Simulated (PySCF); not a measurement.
Timings for C4H7NO2: PW91 and PBE0

C4H7NO2 (SMILES C=NC1OCCO1) has 14 atoms, and is taken here as neutral and with spin multiplicity 1. A TDDFT calculation at the PBE0/def2-SVPD level (202 basis functions) finished in 45 s in PySCF, on 1 thread of an Arm Neoverse N1. Every run below took under a minute.

Neighbour distances: C–O 1.39 to 1.42 Å, C–N 1.25 to 1.44 Å, C–C 1.54 Å, C–H 1.08 to 1.10 Å. TDDFT calculations with polarisability, computed with PySCF 2.14.0 (with in-house routines). Settings: def2-SVPD (202 functions); density fitting. Each run used 1 thread of an Arm Neoverse N1.

Method  Lowest singlet excitation (eV)  HOMO–LUMO gap (eV)  Wall time  Notes
PW91    4.21                            4.00                43 s       1 singlet; Tamm–Dancoff
PBE0    4.71                            6.65                45 s       6 singlets and 2 triplets

No cost ratio is given, since the runs differ in settings.

Times are wall-clock times, each measured once on a host shared with other jobs, which makes it rough. Results belong to these settings; their convergence is not shown here.
